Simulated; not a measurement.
HfCu31O16: results and run times by method

The system is a supercell of composition HfCu31O16 with a charge of −1 per cell. A run at the HSE06 level (48 atoms, 1×1×1 shifted k mesh) finished in 17 s, on one NVIDIA GB200 GPU and 8 threads of an Arm Neoverse V2. Every run below took under a minute.

Cell: 48 atoms, edges of 8.445 Å, angles of 90°, 12.55 Å³ per atom. Single points with forces, populations and analysis of states, run with an electronic-structure code. Settings: a 1×1×1 shifted k mesh; no spin polarisation; symmetry off. Each run used one NVIDIA GB200 GPU and 8 threads of an Arm Neoverse V2.

Method  Basis        Gap (eV)  Largest force (eV/Å)  Wall time
r²SCAN  PAW, 500 eV  0.54      0.127                 3.2 s
HSE06   PAW, 420 eV  1.01      0.397                 17 s

No cost ratio is given, since the runs differ in settings. At one k point in this cell, the results of HSE06 may be off.

The HSE06 run was launched with:
    dft run in.yaml --threads 8 --pin off --max-ram 118750MiB --runs-dir r --events-out ev --progress --plain --backend cuda --devices 0, --max-vram 170GiB

Times are wall-clock times, each measured once on a shared host, where other jobs can slow it. Other jobs may have used the GPU too. The program was a development build of December 2026, and later builds may differ in speed. Gaps lie between the cell's highest filled and lowest empty level on the k mesh. The 1×1×1 mesh is coarse, and a denser one would cost more. Results belong to these settings; their convergence is not shown here.
